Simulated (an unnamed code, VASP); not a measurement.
# The cost of calculations on LaTeCl

The system is a crystal of composition LaTeCl. A relaxation of cell and atoms at the r²SCAN+rVV10 level (12 atoms, 4×6×4 k mesh) needed 2.3 min in the unnamed code, on one NVIDIA H100 GPU and 2 threads of an AMD EPYC 7R13 (Zen 3).

Starting cell: 12 atoms, space group Pnma, edges of 7.882, 4.465 and 9.300 Å, angles of 90°, 27.28 Å³ per atom. Relaxation of cell and atoms, computed with the unnamed code. Settings: plane waves to 500 eV with PAW; a 4×6×4 k mesh; no spin polarisation. r²SCAN+rVV10 took 2.3 min on one NVIDIA H100 GPU and 2 threads of an AMD EPYC 7R13 (Zen 3). Result: relaxed volume 28.24 Å³/atom, gap 1.18 eV.

The cell is the same as at the start above. Single point with forces, stress and fields on a grid, run with VASP 6.6.1. Settings: plane waves to 500 eV with PAW (Cl, La, Te); a 4×6×2 k mesh; no spin polarisation; PBEsol. Result: gap 0.70 eV, pressure 0.0 GPa, largest force 0.005 eV/Å.

Each time is the wall time of a single run on a host shared with other jobs, which makes it rough. Other jobs may have used the GPU too. The unnamed code was a development build of December 2026, and later builds may differ in speed. Gaps are read on the k mesh, which can miss the band edges. The results hold for the settings shown, and need not be converged.
